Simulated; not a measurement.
# Pb4Te3: results and run times by method

Pb4Te3 has 7 atoms, and is taken here as neutral and with spin multiplicity 1. A run at the RPA@PBE/def2-SVP level (182 basis functions) needed 16 s, on 4 threads of an Arm Neoverse V2, building on an earlier run. Every run below took under a minute.

Neighbour distances: Pb–Pb 3.17 to 3.53 Å, Pb–Te 2.89 to 3.51 Å. Single points, computed with an electronic-structure code. Settings: no search from other starts; core potential; started from an earlier run. Each run used 4 threads of an Arm Neoverse V2.
- PBE-D4 (def2-SVP, 182 functions): 4.9 s; energy −1576.01824 hartree, HOMO–LUMO gap 0.67 eV
- r²SCAN-D4 (def2-TZVP, 350 functions): 24 s; energy −1576.61014 hartree, HOMO–LUMO gap 0.87 eV
- PBE0-D4 (def2-SVP, 182 functions): 11 s; energy −1575.93424 hartree, HOMO–LUMO gap 1.87 eV
- MP2 (def2-SVP, 182 functions; 28 frozen orbitals): 10 s; energy −1569.35240 hartree, correlation energy −0.76019 hartree
- RPA@PBE (def2-SVP, 182 functions; 28 frozen orbitals): 16 s; energy −1569.65963 hartree, correlation energy −1.16557 hartree

No ratio to PBE-D4/def2-SVP is drawn for the higher levels, because of different settings or a start from an earlier run.

The RPA@PBE/def2-SVP run was launched with `dft run in.yaml --threads 4 --pin off --events-out ev --progress --plain --max-ram 4787MiB`.

Times are wall-clock times, each measured once on a host shared with other jobs, which makes it rough. The times of the program are those of a development build of December 2026. The results hold for the settings shown, and need not be converged.
